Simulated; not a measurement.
# What HF and r²SCAN cost for CH7KN2Si

CH7KN2Si has 12 atoms, and is taken here as neutral and with spin multiplicity 1. A run at the r²SCAN-D4/def2-SVP level (119 basis functions) finished in 2.9 s, on 2 threads of an Intel Xeon at 2.7 GHz.

Neighbour distances include: K–Si 3.38 Å, K–N 2.41 Å, K–C 3.47 Å, Si–N 1.68 Å. Single points, computed with an electronic-structure code. Hardware for each run: 2 threads of an Intel Xeon at 2.7 GHz.

| Method | Basis | Energy (hartree) | Wall time | Notes |
| --- | --- | --- | --- | --- |
| r²SCAN-D4 | def2-SVP (119 functions) | −1040.80745 | 2.9 s | no search from other starts |
| HF | STO-3G (44 functions) | −1027.60066 | 0.45 s |  |

No cost ratio is given, since the runs differ in settings.

The r²SCAN-D4/def2-SVP run was launched with `dft run input.yaml --threads 2 --pin off --max-ram 4350MiB --events-out events.jsonl --progress --plain --runs-dir runs`.

Each time is the wall time of a single run on a host shared with other jobs, which makes it rough. The times of the program are those of a development build of December 2026. Unless noted, its times include a search for a lower state from other starts. Results belong to these settings; their convergence is not shown here.
